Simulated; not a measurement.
How long does HSE06 take for TiMoC2?

The system is a crystal of composition TiMoC2. A run at the HSE06 level (4 atoms, 8×8×8 k mesh) needed 3.1 min, on one NVIDIA H100 GPU and 2 threads of an AMD EPYC 7R13 (Zen 3). Every run below took under five minutes.

Cell: 4 atoms, space group R-3m, edges of 5.357 Å, angles of 33.2°, 10.28 Å³ per atom. Single points with forces and stress, run with an electronic-structure code. Settings: no spin polarisation.

Method  Basis        k mesh    Gap (eV)  Pressure (GPa)  Largest force (eV/Å)  Wall time  Hardware                                            Notes
PBE     PAW, 420 eV  10×10×10  none      −2.0            0.115                 4.3 s      2 threads, Intel Xeon at 2.7 GHz                    also fields on a grid
r²SCAN  PAW, 500 eV  10×10×10  none      −3.5            0.134                 7.6 s      2 threads, AMD EPYC 7R13 (Zen 3)                    also bands on a path
HSE06   PAW, 420 eV  8×8×8     none      −9.8            0.175                 3.1 min    1 × NVIDIA H100 + 2 threads, AMD EPYC 7R13 (Zen 3)  also bands on a path and fields on a grid

No ratio to PBE is drawn for r²SCAN or HSE06, since the runs differ in hardware and settings.

The r²SCAN run was launched with:
    dft run input.yaml --threads 2 --pin off --max-ram 5632MiB --backend cpu --events-out ev --progress --plain --runs-dir out

Each time is the wall time of a single run on a shared host, where other jobs can slow it. Other jobs may have used the GPU too. The program was a development build of December 2026, and later builds may differ in speed. Results belong to these settings; their convergence is not shown here.
